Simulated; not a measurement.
# CH4AlNSn at 2 levels of theory: results, times and hardware

CH4AlNSn has 8 atoms, and is taken here with a charge of +1 and with spin multiplicity 2. A run at the r²SCAN0-D4/def2-SVP level (92 basis functions) needed 11 s, on 2 threads of an Arm Neoverse V1.

Neighbour distances include: Al–Sn 3.23 Å, Sn–N 2.39 Å, Al–C 2.15 Å, C–N 1.13 Å. The geometry need not be a minimum. Single point with forces, run with an electronic-structure code. Settings: def2-SVP (92 functions); unrestricted; density fitting; core potential. r²SCAN0-D4 took 11 s on 2 threads of an Arm Neoverse V1. Result: energy −551.39446 hartree.

Another geometry was used too. Neighbour distances include: Al–Sn 3.02 Å, Sn–N 2.23 Å, Sn–C 2.46 Å, Al–C 1.86 Å. The geometry need not be a minimum. Single point, computed with an electronic-structure code. Settings: def2-mTZVP (108 functions); unrestricted; no search from other starts; core potential. RPBE-D3(BJ) took 3.4 s on 2 threads of an Arm Neoverse V1. Result: energy −551.69973 hartree.

The r²SCAN0-D4/def2-SVP run was launched with `dft run in.yaml --threads 2 --pin off --events-out ev --progress --plain --max-ram 4352MiB`.

Times are wall-clock times, each measured once on a host shared with other jobs, which makes it rough. The times of the program are those of a development build of December 2026. Unless noted, its times include a search for a lower state from other starts. The results hold for the settings shown, and need not be converged.
